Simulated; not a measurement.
Timings for C6H11ClO2: r²SCAN, PBE0 and more

C6H11ClO2 (SMILES CCC(C)(OC)C(=O)Cl) has 20 atoms, and is taken here as neutral and with spin multiplicity 1. A run at the PBE0-D4/def2-TZVP level (351 basis functions) finished in 8.1 s, on 4 threads of an Intel Xeon Platinum 8488C (Sapphire Rapids). Every run below took under ten seconds.

Neighbour distances: C–Cl 1.78 Å, C–O 1.18 to 1.41 Å, C–C 1.52 to 1.54 Å, C–H 1.09 Å. Single points, computed with an electronic-structure code. Each one ran with 4 threads of an Intel Xeon Platinum 8488C (Sapphire Rapids).

Method     Basis                     Energy (hartree)  Wall time  Notes
r²SCAN-D4  def2-SVP (185 functions)  −845.23339        1.8 s      no search from other starts
HF         STO-3G (60 functions)     −833.10765        0.32 s

No ratio is drawn from the two times, since the runs differ in settings.

Another geometry was used too. Neighbour distances: C–Cl 1.83 Å, C–O 1.18 to 1.41 Å, C–C 1.53 to 1.55 Å, C–H 1.10 to 1.11 Å. Single point, computed with an electronic-structure code. Settings: def2-TZVP (351 functions). PBE0-D4 took 8.1 s on 4 threads of an Intel Xeon Platinum 8488C (Sapphire Rapids). Result: energy −845.48467 hartree.

The PBE0-D4/def2-TZVP run was launched with:
    dft run input.yaml --threads 4 --pin off --max-ram 8700MiB --events-out events.jsonl --progress --plain --runs-dir runs

Each time is the wall time of a single run on a host shared with other jobs, which makes it rough. The program was a development build of December 2026, and later builds may differ in speed. Unless noted, its times include a search for a lower state from other starts. Results belong to these settings; their convergence is not shown here.
